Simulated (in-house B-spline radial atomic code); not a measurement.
[The picture that belongs here is missing.]

The neptunium ion Np⁵⁷⁺ in the configuration [Ar] 3d10 4s1 4p6 8g1 (open shells shared over both j by 2j + 1). The calculation used an in-house B-spline radial code at this level: Dirac-Hartree-Fock, average of configuration, Fermi nucleus, basis-set limit.

The plot shows the electron density ρ(r) on a logarithmic scale.

> Read the plot.

The density falls from 4.6×10⁶ electrons/bohr³ at the inner end (r = 0.00021 bohr) to 0.001 at r = 2.37 bohr, a common measure of the size of an atom or ion. The highest occupied orbital, 8g9/2 (⟨r⟩ = 1.45 bohr, −727.3 eV), is also the most diffuse and sets the fall-off far out: over the last part drawn ln ρ falls by 7.4 per bohr, against 2√(−2ε) = 15 for the pure exponential. The steps in the slope mark the shells; the radial density has its minima at 0.018, 0.075 and 1.2 bohr.

Run time: the calculation behind this took 0.48 s of wall time on one thread (processor not recorded).
